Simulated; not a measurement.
# Sn3Si5: results and run times by method

Sn3Si5 has 8 atoms, and is taken here as neutral and with spin multiplicity 1. A run at the CCSD(T)/def2-SVP level (168 basis functions) took 50 s, on 4 threads of an Intel Xeon Platinum 8488C (Sapphire Rapids), building on an earlier run. Every run below took under a minute.

Neighbour distances: Sn–Sn 3.11 to 3.46 Å, Sn–Si 2.60 to 3.06 Å, Si–Si 2.32 to 2.61 Å. Single points, computed with an electronic-structure code. Settings: no search from other starts. Each one ran with 4 threads of an Intel Xeon Platinum 8488C (Sapphire Rapids).

| Method | Basis | Energy (hartree) | Correlation energy (hartree) | HOMO–LUMO gap (eV) | Dipole (D) | Wall time | Notes |
| --- | --- | --- | --- | --- | --- | --- | --- |
| BLYP-D4 | def2-TZVP (335 functions) | −2090.40977 | – | 0.98 | – | 5.0 s | core potential; started from an earlier run |
| PBE-D4 | def2-TZVP (335 functions) | −2089.84876 | – | 1.01 | 2.27 | 6.5 s | core potential; started from an earlier run; also forces |
| B97M-V | def2-TZVP (335 functions) | −2090.15466 | – | 1.16 | – | 20 s | core potential; started from an earlier run |
| r²SCAN-D4 | def2-TZVP (335 functions) | −2090.64105 | – | 1.16 | – | 11 s | core potential; started from an earlier run |
| HF | STO-3G (126 functions) | −19317.74984 | – | 6.34 | – | 2.7 s |  |
| PBE0-D4 | def2-TZVP (335 functions) | −2089.96913 | – | 2.25 | – | 14 s | core potential; started from an earlier run |
| MP2 | def2-TZVP (335 functions) | −2086.31168 | −1.57694 | – | – | 16 s | 37 frozen orbitals; core potential; started from an earlier run |
| RPA@PBE | def2-TZVP (335 functions) | −2086.82989 | −2.20224 | – | – | 19 s | 37 frozen orbitals; core potential; started from an earlier run |
| CCSD(T) | def2-SVP (168 functions) | −2085.09098 | −0.87479 | – | – | 50 s | 37 frozen orbitals; core potential; started from an earlier run |

No ratio to PBE-D4/def2-TZVP is drawn for the higher levels, since the runs differ in settings.

The CCSD(T)/def2-SVP run was launched with `dft run in.yaml --threads 4 --pin off --events-out ev --progress --plain --max-ram 4787MiB`.

Each time is the wall time of a single run on a host shared with other jobs, which makes it rough. The program was a development build of December 2026, and later builds may differ in speed. Results belong to these settings; their convergence is not shown here.
